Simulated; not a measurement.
# The cost of calculations on C6O3S3W

C6O3S3W has 13 atoms, and is taken here as neutral and with spin multiplicity 3, which need not be its ground state. A run at the MP2/def2-SVP level (212 basis functions) needed 17 s, on 4 threads of an Arm Neoverse V2, building on an earlier run.

Neighbour distances: W–C 2.03 to 2.15 Å, C–S 1.56 to 1.58 Å, C–O 1.16 Å. Single points, computed with an electronic-structure code. Settings: unrestricted; no search from other starts; core potential; started from an earlier run. Each one ran with 4 threads of an Arm Neoverse V2.

| Method | Basis | Energy (hartree) | Correlation energy (hartree) | Wall time | Notes |
| --- | --- | --- | --- | --- | --- |
| PBE-D4 | def2-TZVP (430 functions) | −1715.25686 | – | 19 s |  |
| r²SCAN-D4 | def2-TZVP (430 functions) | −1715.91757 | – | 43 s |  |
| PBE0-D4 | def2-TZVP (430 functions) | −1715.23740 | – | 44 s |  |
| r²SCANh-D4 | def2-TZVP (430 functions) | −1715.84005 | – | 62 s |  |
| PBE-QIDH | def2-TZVP (430 functions) | −1714.75887 | – | 89 s | 24 frozen orbitals |
| MP2 | def2-SVP (212 functions) | −1711.98607 | −2.06897 | 17 s | 24 frozen orbitals |

No ratio to PBE-D4/def2-TZVP is drawn for the higher levels, because of different settings or a start from an earlier run.

The MP2/def2-SVP run was launched with `dft run in.yaml --threads 4 --pin off --events-out ev --progress --plain --max-ram 6963MiB`.

Times are wall-clock times, each measured once on a host shared with other jobs, which makes it rough. The times of the program are those of a development build of December 2026. Results belong to these settings; their convergence is not shown here.
